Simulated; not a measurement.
# What r²SCAN and CCSD(T) cost for C5H7NOS

C5H7NOS (SMILES CSc1ncc(C)o1) has 15 atoms, and is taken here as neutral and with spin multiplicity 1. A run at the CCSD(T)/def2-SVP level (151 basis functions) took 43 s, on 4 threads of an Arm Neoverse V1. Every run below took under a minute.

Neighbour distances include: C–S 1.75 to 1.82 Å, C–O 1.35 to 1.38 Å, C–N 1.30 to 1.39 Å, C–C 1.36 to 1.48 Å. Single points, computed with an electronic-structure code. Each run used 4 threads of an Arm Neoverse V1.
- MP2 (def2-TZVPP, 357 functions; 12 frozen orbitals): 11 s; energy −721.79524 hartree, correlation energy −1.42041 hartree
- CCSD(T) (def2-SVP, 151 functions; 12 frozen orbitals): 43 s; energy −721.11268 hartree, correlation energy −1.24670 hartree

No ratio is drawn from the two times, since the runs differ in settings.

Another geometry was used too. Neighbour distances include: C–S 1.73 to 1.81 Å, C–O 1.34 to 1.37 Å, C–N 1.30 to 1.37 Å, C–C 1.36 to 1.48 Å. Single point, computed with an electronic-structure code. Settings: def2-SVP (151 functions); no search from other starts. r²SCAN-D4 took 2.0 s on 4 threads of an Arm Neoverse V1. Result: energy −722.32982 hartree.

The CCSD(T)/def2-SVP run was launched with `dft run input.yaml --threads 4 --pin off --max-ram 7830MiB --events-out events.jsonl --progress --plain --runs-dir runs`.

Each time is the wall time of a single run on a host shared with other jobs, which makes it rough. The times of the program are those of a development build of December 2026. Unless noted, its times include a search for a lower state from other starts. The results hold for the settings shown, and need not be converged.
